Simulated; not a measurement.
# C2H5FO2Si: results and run times by method

C2H5FO2Si (SMILES O=C(O)C[SiH2]F) has 11 atoms, and is taken here as neutral and with spin multiplicity 1. A run at the CCSD(T)/def2-TZVPP level (267 basis functions) needed 8.0 min, on 4 threads of an Arm Neoverse N1. Every run below took under ten minutes.

Neighbour distances include: Si–F 1.61 Å, Si–C 1.88 Å, C–O 1.21 to 1.34 Å, C–C 1.49 Å. Single points, run with an electronic-structure code. Each run used 4 threads of an Arm Neoverse N1.

| Method | Basis | Energy (hartree) | Correlation energy (hartree) | HOMO–LUMO gap (eV) | Dipole (D) | Wall time | Notes |
| --- | --- | --- | --- | --- | --- | --- | --- |
| PBE-D4 | def2-TZVPP (267 functions) | −618.74902 | – | 5.53 | 2.22 | 4.7 s | also forces |
| r²SCAN-D4 | def2-TZVPP (267 functions) | −619.06394 | – | 6.14 | 2.23 | 9.5 s | also forces |
| PBE0-D4 | def2-TZVPP (267 functions) | −618.78152 | – | 8.37 | – | 6.0 s |  |
| ωB97M-V | def2-TZVPP (267 functions) | −619.12679 | – | 13.09 | 2.17 | 21 s | also forces |
| ωB97X-V | def2-TZVPP (267 functions) | −619.09543 | – | 13.27 | – | 15 s |  |
| B2PLYP | def2-TZVPP (267 functions) | −618.91029 | – | – | – | 11 s | 10 frozen orbitals |
| MP2 | def2-QZVPP (505 functions) | −618.27255 | −1.25323 | – | – | 45 s | 10 frozen orbitals |
| CCSD(T) | def2-TZVPP (267 functions) | −618.22714 | −1.23212 | – | – | 8.0 min | 10 frozen orbitals |

On like hardware and at like settings, r²SCAN-D4/def2-TZVPP took about 2.0 times as long as PBE-D4/def2-TZVPP, and ωB97M-V/def2-TZVPP about 4.5 times. No ratio to PBE-D4/def2-TZVPP is drawn for the other higher levels, since the runs differ in settings.

The CCSD(T)/def2-TZVPP run was launched with `dft run in.yaml --threads 4 --pin off --events-out ev --progress --plain --max-ram 10444MiB`.

Each time is the wall time of a single run on a host shared with other jobs, which makes it rough. The times of the program are those of a development build of December 2026. Unless noted, its times include a search for a lower state from other starts. Results belong to these settings; their convergence is not shown here.
